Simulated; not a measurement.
# How long does CCSD(T) take for C2H3CaF?

C2H3CaF has 7 atoms, and is taken here as neutral and with spin multiplicity 1. A run at the CCSD(T)/def2-TZVP level (147 basis functions) finished in 37 s, on 1 thread of an Intel Xeon Platinum 8488C (Sapphire Rapids). Every run below took under a minute.

Neighbour distances include: Ca–F 1.97 Å, Ca–C 2.33 to 2.67 Å, C–C 1.35 Å, Ca–H 2.37 Å. Single points, run with an electronic-structure code. Hardware for each run: 1 thread of an Intel Xeon Platinum 8488C (Sapphire Rapids).

| Method | Basis | Energy (hartree) | Correlation energy (hartree) | HOMO–LUMO gap (eV) | Dipole (D) | Wall time | Notes |
| --- | --- | --- | --- | --- | --- | --- | --- |
| PBE0 | def2-TZVPD (177 functions) | −855.18197 | – | 4.79 | 3.33 | 5.7 s | also forces |
| CCSD(T) | def2-TZVP (147 functions) | −854.62353 | −0.84530 | – | – | 37 s | 8 frozen orbitals |

No cost ratio is given, since the runs differ in settings.

The CCSD(T)/def2-TZVP run was launched with `dft run input.yaml --threads 1 --pin off --max-ram 2610MiB --events-out events.jsonl --progress --plain --runs-dir runs`.

Each time is the wall time of a single run on a shared host, where other jobs can slow it. The times of the program are those of a development build of December 2026. Unless noted, its times include a search for a lower state from other starts. Results belong to these settings; their convergence is not shown here.
